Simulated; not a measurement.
# Timings for Ni36C2H4: PBE, r²SCAN and more

The system is a slab of composition Ni36C2H4. A run at the r²SCAN level (42 atoms, 5×5×1 k mesh) took 74 s, on one NVIDIA H100 GPU and 4 threads of an AMD EPYC 7R13 (Zen 3). Every run below took under five minutes.

Cell: 42 atoms, edges of 7.467, 7.467 and 22.597 Å, angles of 90°, 90° and 60°. Single points with forces, computed with an electronic-structure code. Settings: a 5×5×1 k mesh; spin-polarised. Each one ran with one NVIDIA H100 GPU and 4 threads of an AMD EPYC 7R13 (Zen 3).
- LDA (plane waves to 420 eV with PAW): 3.2 min; no gap, largest force 0.789 eV/Å, net moment 23.45 μB
- PBE (plane waves to 420 eV with PAW): 28 s; no gap, largest force 0.414 eV/Å, net moment 24.13 μB
- r²SCAN (plane waves to 500 eV with PAW): 74 s; no gap, largest force 0.395 eV/Å, net moment 27.93 μB

No ratio to PBE is drawn for r²SCAN, since the runs differ in settings.

Times are wall-clock times, each measured once on a host shared with other jobs, which makes it rough. Other jobs may have used the GPU too. The times of the program are those of a development build of December 2026. The results hold for the settings shown, and need not be converged.
